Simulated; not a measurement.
AgCu4 at 9 levels of theory: results, times and hardware

AgCu4 has 5 atoms, and is taken here with a charge of +1 and with spin multiplicity 1. A run at the CCSD(T)/def2-SVP level (155 basis functions) took 31 s, on 4 threads of an Intel Xeon Platinum 8375C (Ice Lake), building on an earlier run. Every run below took under a minute.

Neighbour distances: Ag–Cu 2.48 to 2.58 Å, Cu–Cu 2.31 to 2.48 Å. Single points, run with an electronic-structure code. Settings: no search from other starts. Hardware for each run: 4 threads of an Intel Xeon Platinum 8375C (Ice Lake).

Method     Basis                      Energy (hartree)  Correlation energy (hartree)  HOMO–LUMO gap (eV)  Wall time  Notes
PBE-D4     def2-TZVP (220 functions)  −6708.02197       –                             1.14                3.4 s      core potential; started from an earlier run; also forces
revPBE-D4  def2-TZVP (220 functions)  −6708.64575       –                             1.15                3.1 s      core potential; started from an earlier run
r²SCAN-D4  def2-TZVP (220 functions)  −6708.95692       –                             1.32                6.0 s      core potential; started from an earlier run
HF         STO-3G (99 functions)      −11627.91500      –                             5.80                11 s
B3LYP-D4   def2-TZVP (220 functions)  −6709.21185       –                             2.21                6.5 s      core potential; started from an earlier run
PBE0-D4    def2-TZVP (220 functions)  −6707.96876       –                             2.55                7.5 s      core potential; started from an earlier run
ωB97X-V    def2-TZVP (220 functions)  −6708.24952       –                             6.04                14 s       core potential; started from an earlier run
MP2        def2-TZVP (220 functions)  −6703.90205       −2.21754                      –                   7.5 s      36 frozen orbitals; core potential; started from an earlier run
CCSD(T)    def2-SVP (155 functions)   −6702.26422       −1.52216                      –                   31 s       36 frozen orbitals; core potential; started from an earlier run

No ratio to PBE-D4/def2-TZVP is drawn for the higher levels, since the runs differ in settings.

The CCSD(T)/def2-SVP run was launched with:
    dft run in.yaml --threads 4 --pin off --events-out ev --progress --plain --max-ram 4787MiB

Each time is the wall time of a single run on a host shared with other jobs, which makes it rough. The program was a development build of December 2026, and later builds may differ in speed. Results belong to these settings; their convergence is not shown here.
